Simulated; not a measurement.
# What r²SCAN and CCSD(T) cost for HSeO2F

HSeO2F (SMILES OO[Se]F) has 5 atoms, and is taken here as neutral and with spin multiplicity 1. A run at the CCSD(T)/def2-TZVPP level (155 basis functions) finished in 2.0 min, on 1 thread of an Arm Neoverse V2.

Neighbour distances: Se–F 1.84 Å, Se–O 1.74 Å, O–O 1.43 Å, O–H 0.97 Å. Single points, run with an electronic-structure code. Hardware for each run: 1 thread of an Arm Neoverse V2.

| Method | Basis | Energy (hartree) | Wall time | Notes |
| --- | --- | --- | --- | --- |
| r²SCAN-D4 | def2-SVP (79 functions) | −2651.69252 | 2.0 s | no search from other starts |
| HF | STO-3G (34 functions) | −2619.73058 | 0.20 s |  |

No ratio is drawn from the two times, since the runs differ in settings.

Another geometry was used too. Neighbour distances: Se–F 1.78 Å, Se–O 1.78 Å, O–O 1.48 Å, O–H 0.98 Å. Single point, computed with an electronic-structure code. Settings: def2-TZVPP (155 functions). CCSD(T) (12 frozen orbitals) took 2.0 min on 1 thread of an Arm Neoverse V2. Result: energy −2650.59541 hartree, correlation energy −1.05401 hartree.

The CCSD(T)/def2-TZVPP run was launched with `dft run input.yaml --threads 1 --pin off --max-ram 2610MiB --events-out events.jsonl --progress --plain --runs-dir runs`.

Each time is the wall time of a single run on a host shared with other jobs, which makes it rough. The times of the program are those of a development build of December 2026. Unless noted, its times include a search for a lower state from other starts. Results belong to these settings; their convergence is not shown here.
